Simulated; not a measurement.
# The cost of calculations on Ba4S5

Ba4S5 has 9 atoms, and is taken here as neutral and with spin multiplicity 3, which need not be its ground state. A run at the PBE0-D4/def2-TZVPD level (390 basis functions) needed 1.8 min, on 4 threads of an Arm Neoverse V2. Every run below took under five minutes.

Neighbour distances: Ba–Ba 3.86 to 4.32 Å, Ba–S 2.86 to 3.11 Å. Single points, computed with an electronic-structure code. Settings: def2-TZVPD (390 functions); unrestricted; no search from other starts; core potential. Each run used 4 threads of an Arm Neoverse V2.
- PBE-D4 (started from an earlier run): 97 s; energy −2092.76045 hartree
- PBE0-D4: 1.8 min; energy −2092.82701 hartree

No ratio is drawn from the two times, since the runs differ in settings.

The PBE0-D4 run was launched with `dft run in.yaml --threads 4 --pin off --events-out ev --progress --plain --max-ram 6963MiB`.

Times are wall-clock times, each measured once on a host shared with other jobs, which makes it rough. The times of the program are those of a development build of December 2026. The results hold for the settings shown, and need not be converged.
